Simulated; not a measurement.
# Timings for C3H9AlS: LDA, CCSD(T) and more

C3H9AlS has 14 atoms, and is taken here as neutral and with spin multiplicity 1. A run at the CCSD(T)/def2-TZVPP level (303 basis functions) took 14 min, on 4 threads of an Arm Neoverse V2.

Neighbour distances include: Al–S 2.52 Å, C–S 1.86 Å, Al–C 1.96 Å, S–H 1.34 Å. Single points, computed with an electronic-structure code. Each run used 4 threads of an Arm Neoverse V2.

| Method | Basis | Energy (hartree) | Correlation energy (hartree) | HOMO–LUMO gap (eV) | Dipole (D) | Wall time | Notes |
| --- | --- | --- | --- | --- | --- | --- | --- |
| LDA | def2-TZVPP (303 functions) | −756.86507 | – | 4.63 | – | 1.6 s |  |
| BLYP-D4 | def2-TZVPP (303 functions) | −760.38773 | – | 4.63 | – | 2.7 s |  |
| B97M-V | def2-TZVPP (303 functions) | −760.28930 | – | 5.16 | – | 12 s |  |
| r²SCAN-D4 | def2-TZVPP (303 functions) | −760.31714 | – | 5.25 | 1.03 | 6.5 s | also forces |
| HSE06-D4 | def2-TZVPP (303 functions) | −760.02660 | – | 5.98 | – | 4.6 s |  |
| LC-ωPBE | def2-TZVPP (303 functions) | −760.17476 | – | 11.52 | – | 3.5 s |  |
| PBE0-D4 | def2-TZVPP (303 functions) | −760.04851 | – | 6.75 | – | 4.2 s |  |
| B2PLYP | def2-TZVPP (303 functions) | −760.07888 | – | – | – | 7.5 s | 13 frozen orbitals |
| MP2 | def2-QZVPP (581 functions) | −759.24729 | −0.85319 | – | – | 34 s | 13 frozen orbitals |
| RPA@PBE | def2-TZVPP (303 functions) | −759.69330 | −1.37727 | – | – | 7.5 s | 13 frozen orbitals |
| CCSD(T) | def2-TZVPP (303 functions) | −759.26621 | −0.89611 | – | – | 14 min | 13 frozen orbitals |

At the same numerical settings on the same kind of machine, B2PLYP/def2-TZVPP took about 4.6 times as long as LDA/def2-TZVPP, RPA@PBE/def2-TZVPP about 4.6 times and CCSD(T)/def2-TZVPP about 500 times. No ratio to LDA/def2-TZVPP is drawn for r²SCAN-D4/def2-TZVPP or MP2/def2-QZVPP, since the runs differ in settings.

Times are wall-clock times, each measured once on a shared host, where other jobs can slow it. The times of the program are those of a development build of December 2026. Unless noted, its times include a search for a lower state from other starts. Results belong to these settings; their convergence is not shown here.
